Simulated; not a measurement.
# What HF and r²SCAN cost for C4H5F2N

C4H5F2N (SMILES FC=CN=CCF) has 12 atoms, and is taken here as neutral and with spin multiplicity 1. A run at the r²SCAN-D4/def2-SVP level (123 basis functions) took 2.2 s, on 2 threads of an Intel Xeon at 2.7 GHz. Every run below took under ten seconds.

Neighbour distances: C–F 1.34 to 1.36 Å, C–N 1.26 to 1.37 Å, C–C 1.33 to 1.49 Å, C–H 1.08 to 1.10 Å. Single points, computed with an electronic-structure code. Each one ran with 2 threads of an Intel Xeon at 2.7 GHz.

| Method | Basis | Energy (hartree) | Wall time | Notes |
| --- | --- | --- | --- | --- |
| r²SCAN-D4 | def2-SVP (123 functions) | −409.28774 | 2.2 s | no search from other starts |
| HF | STO-3G (40 functions) | −402.24965 | 0.41 s |  |

No cost ratio is given, since the runs differ in settings.

The r²SCAN-D4/def2-SVP run was launched with `dft run input.yaml --threads 2 --pin off --max-ram 4350MiB --events-out events.jsonl --progress --plain --runs-dir runs`.

Times are wall-clock times, each measured once on a shared host, where other jobs can slow it. The program was a development build of December 2026, and later builds may differ in speed. Unless noted, its times include a search for a lower state from other starts. Results belong to these settings; their convergence is not shown here.
